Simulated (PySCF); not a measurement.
# How long does PBE0 take for C4H8F2S?

C4H8F2S (SMILES FCCCSCF) has 15 atoms, and is taken here as neutral and with spin multiplicity 1. An NMR calculation at the PBE0/pcSseg-1 level (166 basis functions) needed 21 s in PySCF, on 1 thread of an Intel Xeon at 2.8 GHz. Every run below took under five minutes.

Neighbour distances: C–S 1.81 to 1.83 Å, C–F 1.37 to 1.38 Å, C–C 1.52 Å, C–H 1.09 Å. NMR calculations, run with PySCF 2.14.0 (with in-house routines). Settings: density fitting.
- PBE (Sadlej pVTZ, 248 functions; also field gradients and fields on a grid): 76 s on 1 thread of an Intel Xeon Platinum 8488C (Sapphire Rapids); mean C shielding 125.6 ppm, mean H shielding 27.69 ppm, HOMO–LUMO gap 5.29 eV
- PBE0 (pcSseg-1, 166 functions; also field gradients): 21 s on 1 thread of an Intel Xeon at 2.8 GHz; mean C shielding 122.7 ppm, mean H shielding 27.78 ppm, HOMO–LUMO gap 8.06 eV
- ωB97X (pcSseg-1, 166 functions; continuum solvent, benzene): 26 s on 1 thread of an Intel Xeon Platinum 8488C (Sapphire Rapids); mean C shielding 126.6 ppm, mean H shielding 27.88 ppm, HOMO–LUMO gap 12.73 eV

No ratio to PBE is drawn for PBE0/pcSseg-1 or ωB97X/pcSseg-1, since the runs differ in hardware or settings.

Times are wall-clock times, each measured once on a host shared with other jobs, which makes it rough. Results belong to these settings; their convergence is not shown here.
